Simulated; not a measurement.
# What r²SCAN and PBE0 cost for BNH5SCl

BNH5SCl has 9 atoms, and is taken here as neutral and with spin multiplicity 1. A geometry optimisation at the PBE0/def2-SVP level (89 basis functions) took 22 s, on 2 threads of an Arm Neoverse V2. Every run below took under a minute.

Neighbour distances at the start include: B–Cl 1.84 Å, B–N 1.38 Å, S–H 1.35 to 1.38 Å, N–H 1.01 Å. No bond of normal length joins BNH3Cl and H2S, which come within 2.57 Å. Geometry optimisation, computed with an electronic-structure code. Settings: def2-SVP (89 functions). PBE0 took 22 s on 2 threads of an Arm Neoverse V2. Result: energy −940.36187 hartree, dipole 3.24 D.

Neighbour distances at the start include: B–Cl 1.76 Å, B–N 1.47 Å, S–H 1.35 to 1.38 Å, N–H 1.01 Å. No bond of normal length joins BNH3Cl and H2S, which come within 2.26 Å. Geometry optimisation, computed with an electronic-structure code. Settings: def2-SVP (89 functions). r²SCAN took 26 s on 2 threads of an Arm Neoverse V2. Result: energy −940.64634 hartree, dipole 3.31 D.

The PBE0 run was launched with `dft run input.yaml --threads 2 --pin off --max-ram 3072MiB --backend cpu --events-out ev --progress --plain --runs-dir out`.

Each time is the wall time of a single run on a shared host, where other jobs can slow it. The program was a development build of December 2026, and later builds may differ in speed. Unless noted, its times include a search for a lower state from other starts. The results hold for the settings shown, and need not be converged.
